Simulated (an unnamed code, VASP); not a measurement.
# How long does r²SCAN take for Rb3LaTe3?

The system is a crystal of composition Rb3LaTe3. A relaxation of cell and atoms at the r²SCAN+rVV10 level (7 atoms, 4×4×4 k mesh) finished in 74 s in the unnamed code, on 4 threads of an Arm Neoverse V1.

Starting cell: 7 atoms, space group Pm-3m, edges of 6.867 Å, angles of 90°, 46.26 Å³ per atom. Relaxation of cell and atoms, run with the unnamed code. Further output: fields on a grid. Settings: plane waves to 500 eV with PAW; a 4×4×4 k mesh; no spin polarisation. r²SCAN+rVV10 took 74 s on 4 threads of an Arm Neoverse V1. Result: relaxed volume 47.16 Å³/atom, no gap.

The cell is the same as at the start above. Single point, run with VASP 6.6.1. Settings: plane waves to 500 eV with PAW (La, Rb_sv, Te); a 4×4×4 k mesh; no spin polarisation; PBEsol, with 1 MPI rank on an AMD EPYC (Zen 5). Result: no gap, pressure 0.1 GPa.

The r²SCAN+rVV10 run was launched with `dft run input.yaml --threads 4 --pin off --max-ram 4608MiB --backend cpu --events-out ev --progress --plain --runs-dir out`.

Each time is the wall time of a single run on a shared host, where other jobs can slow it. The unnamed code was a development build of December 2026, and later builds may differ in speed. The results hold for the settings shown, and need not be converged.
